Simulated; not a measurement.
# Timings for C2H4F: PBE, CCSD(T) and more

C2H4F (SMILES C=C.[F-]) has 7 atoms, and is taken here with a charge of −1 and with spin multiplicity 1. A run at the CCSD(T)/def2-TZVPPD level (182 basis functions) finished in 48 s, on 2 threads of an Intel Xeon Platinum 8259CL (Cascade Lake). Every run below took under a minute.

Neighbour distances: C–C 1.33 Å, C–H 1.09 to 1.13 Å. No bond of normal length joins F and C2H4, which come within 1.67 Å. Single points, run with an electronic-structure code. Hardware for each run: 2 threads of an Intel Xeon Platinum 8259CL (Cascade Lake).

| Method | Basis | Energy (hartree) | Correlation energy (hartree) | HOMO–LUMO gap (eV) | Wall time | Notes |
| --- | --- | --- | --- | --- | --- | --- |
| BLYP-D4 | def2-TZVPPD (182 functions) | −178.49698 | – | – | 3.1 s |  |
| PBE-D4 | def2-TZVPPD (182 functions) | −178.32847 | – | – | 2.6 s |  |
| B97M-V | def2-TZVPPD (182 functions) | −178.48854 | – | – | 7.5 s |  |
| r²SCAN-D4 | def2-TZVPPD (182 functions) | −178.43226 | – | – | 4.1 s |  |
| HF | STO-3G (19 functions) | −174.76053 | – | – | 0.20 s |  |
| B3LYP-D4 | def2-TZVPPD (182 functions) | −178.54705 | – | – | 3.5 s |  |
| PBE0-D4 | def2-TZVPPD (182 functions) | −178.33049 | – | 5.07 | 3.0 s |  |
| ωB97M-V | def2-TZVPPD (182 functions) | −178.45528 | – | – | 8.5 s |  |
| B2PLYP | def2-TZVPPD (182 functions) | −178.40348 | – | – | 7.0 s | 3 frozen orbitals |
| MP2 | def2-QZVPPD (324 functions) | −178.21305 | −0.67119 | – | 22 s | 3 frozen orbitals |
| CCSD(T) | def2-TZVPPD (182 functions) | −178.20516 | −0.67042 | – | 48 s | 3 frozen orbitals |

With matching settings and hardware, ωB97M-V/def2-TZVPPD took about 3.3 times as long as PBE-D4/def2-TZVPPD, B2PLYP/def2-TZVPPD about 2.7 times and CCSD(T)/def2-TZVPPD about 19 times. No ratio to PBE-D4/def2-TZVPPD is drawn for MP2/def2-QZVPPD, since the runs differ in settings.

The CCSD(T)/def2-TZVPPD run was launched with `dft run in.yaml --threads 2 --pin off --events-out ev --progress --plain --max-ram 5222MiB`.

Times are wall-clock times, each measured once on a host shared with other jobs, which makes it rough. The times of the program are those of a development build of December 2026. Unless noted, its times include a search for a lower state from other starts. The results hold for the settings shown, and need not be converged.
